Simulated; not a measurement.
# C5H9FSi2: results and run times by method

C5H9FSi2 has 17 atoms, and is taken here as neutral and with spin multiplicity 3, which need not be its ground state. A run at the PBE0/def2-SVPD level (243 basis functions) finished in 45 s, on 4 threads of an Arm Neoverse V1.

Neighbour distances include: Si–Si 2.64 Å, Si–F 1.63 Å, Si–C 1.82 to 1.91 Å, C–C 1.22 to 1.46 Å. Single point, run with an electronic-structure code. Settings: def2-SVPD (243 functions); unrestricted. PBE0 took 45 s on 4 threads of an Arm Neoverse V1. Result: energy −873.66473 hartree.

Another geometry was used too. Neighbour distances include: Si–Si 2.75 Å, Si–F 1.62 Å, Si–C 1.84 to 1.93 Å, C–C 1.21 to 1.45 Å. Single point, computed with an electronic-structure code. Settings: def2-SVP (165 functions); unrestricted; no search from other starts. r²SCAN-D4 took 10 s on 4 threads of an Arm Neoverse V1. Result: energy −874.00216 hartree.

The PBE0/def2-SVPD run was launched with `dft run input.yaml --threads 4 --pin off --max-ram 7830MiB --events-out events.jsonl --progress --plain --runs-dir runs`.

Times are wall-clock times, each measured once on a host shared with other jobs, which makes it rough. The times of the program are those of a development build of December 2026. Unless noted, its times include a search for a lower state from other starts. Results belong to these settings; their convergence is not shown here.
